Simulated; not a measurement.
# Timings for C2H7BOS: PBE, CCSD(T) and more

C2H7BOS (SMILES CCOBS) has 12 atoms, and is taken here as neutral and with spin multiplicity 1. A run at the CCSD(T)/def2-TZVPP level (264 basis functions) finished in 3.1 min, on 4 threads of an Arm Neoverse V1. Every run below took under five minutes.

Neighbour distances include: B–S 1.81 Å, C–O 1.42 Å, B–O 1.34 Å, C–C 1.51 Å. Single points, run with an electronic-structure code. Hardware for each run: 4 threads of an Arm Neoverse V1.

| Method | Basis | Energy (hartree) | Correlation energy (hartree) | HOMO–LUMO gap (eV) | Dipole (D) | Wall time | Notes |
| --- | --- | --- | --- | --- | --- | --- | --- |
| PBE-D4 | def2-TZVPP (264 functions) | −578.44115 | – | 5.35 | 2.00 | 2.7 s | also forces |
| r²SCAN-D4 | def2-TZVPP (264 functions) | −578.71269 | – | 5.94 | 2.10 | 5.5 s | also forces |
| PBE0-D4 | def2-TZVPP (264 functions) | −578.49489 | – | 7.51 | – | 3.1 s |  |
| ωB97M-V | def2-TZVPP (264 functions) | −578.73638 | – | 11.57 | 2.14 | 12 s | also forces |
| ωB97X-V | def2-TZVPP (264 functions) | −578.73009 | – | 11.96 | – | 8.5 s |  |
| B2PLYP | def2-TZVPP (264 functions) | −578.56494 | – | – | – | 6.0 s | 9 frozen orbitals |
| MP2 | def2-QZVPP (508 functions) | −577.99240 | −0.92523 | – | – | 25 s | 9 frozen orbitals |
| CCSD(T) | def2-TZVPP (264 functions) | −577.99759 | −0.95032 | – | – | 3.1 min | 9 frozen orbitals |

At the same numerical settings on the same kind of machine, r²SCAN-D4/def2-TZVPP took about 2.1 times as long as PBE-D4/def2-TZVPP, and ωB97M-V/def2-TZVPP about 4.5 times. No ratio to PBE-D4/def2-TZVPP is drawn for the other higher levels, since the runs differ in settings.

The CCSD(T)/def2-TZVPP run was launched with `dft run in.yaml --threads 4 --pin off --events-out ev --progress --plain --max-ram 10444MiB`.

Each time is the wall time of a single run on a shared host, where other jobs can slow it. The program was a development build of December 2026, and later builds may differ in speed. Unless noted, its times include a search for a lower state from other starts. Results belong to these settings; their convergence is not shown here.
